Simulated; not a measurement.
# C3H15Si3Sm: results and run times by method

C3H15Si3Sm has 22 atoms, and is taken here with a charge of −1 and with spin multiplicity 5, which need not be its ground state. A run at the PBE0-D4/def2-TZVP level (387 basis functions) needed 1.9 min, on 4 threads of an AMD EPYC 9R45 (Zen 5). Every run below took under five minutes.

Neighbour distances include: Sm–Si 3.12 to 3.61 Å, Sm–C 2.40 to 2.47 Å, Si–C 1.83 to 1.86 Å, Sm–H 2.46 to 2.47 Å. Single points, run with an electronic-structure code. Settings: def2-TZVP (387 functions); unrestricted; no search from other starts; core potential. Hardware for each run: 4 threads of an AMD EPYC 9R45 (Zen 5).
- PBE-D4 (started from an earlier run): 35 s; energy −1649.27416 hartree
- PBE0-D4: 1.9 min; energy −1649.30410 hartree

No ratio is drawn from the two times, since the runs differ in settings. The highest filled level lies above zero in at least one run, where the extra charge is then held only by the finite basis. ⟨S²⟩ of the unrestricted determinant reaches 7.03, against 6.00 for a pure spin state.

The PBE0-D4 run was launched with `dft run in.yaml --threads 4 --pin off --events-out ev --progress --plain --max-ram 6963MiB`.

Times are wall-clock times, each measured once on a host shared with other jobs, which makes it rough. The times of the program are those of a development build of December 2026. The results hold for the settings shown, and need not be converged.
